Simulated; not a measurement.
# TiAl47O72: results and run times by method

The system is a supercell of composition TiAl47O72 with a charge of +1 per cell. A run at the HSE06 level (120 atoms, 1×1×1 shifted k mesh) took 22 s, on one NVIDIA GB200 GPU and 8 threads of an Arm Neoverse V2. Every run below took under a minute.

Cell: 120 atoms, edges of 9.548, 9.548 and 13.014 Å, angles of 90°, 90° and 120°, 8.56 Å³ per atom. Single point with forces, populations and analysis of states, computed with an electronic-structure code. Settings: plane waves to 420 eV with PAW; a 1×1×1 shifted k mesh; no spin polarisation; symmetry off. HSE06 took 22 s on one NVIDIA GB200 GPU and 8 threads of an Arm Neoverse V2. Result: gap 5.18 eV, largest force 0.109 eV/Å.

Starting cell: 120 atoms, edges of 9.548, 9.548 and 13.014 Å, angles of 90°, 90° and 120°, 8.56 Å³ per atom. Its atoms' positions may differ from those above. Relaxation of the atoms, run with an electronic-structure code. Further output: populations. Settings: plane waves to 420 eV with PAW; a 1×1×1 shifted k mesh; no spin polarisation; symmetry off. PBEsol took 7.1 s on one NVIDIA GB200 GPU and 8 threads of an Arm Neoverse V2. Result: gap 3.40 eV.

The HSE06 run was launched with `dft run in.yaml --threads 8 --pin off --max-ram 118750MiB --runs-dir r --events-out ev --progress --plain --backend cuda --devices 0, --max-vram 170GiB`.

Times are wall-clock times, each measured once on a host shared with other jobs, which makes it rough. Other jobs may have used the GPU too. The times of the program are those of a development build of December 2026. Gaps lie between the cell's highest filled and lowest empty level on the k mesh. The 1×1×1 mesh is coarse, and a denser one would cost more. The results hold for the settings shown, and need not be converged.
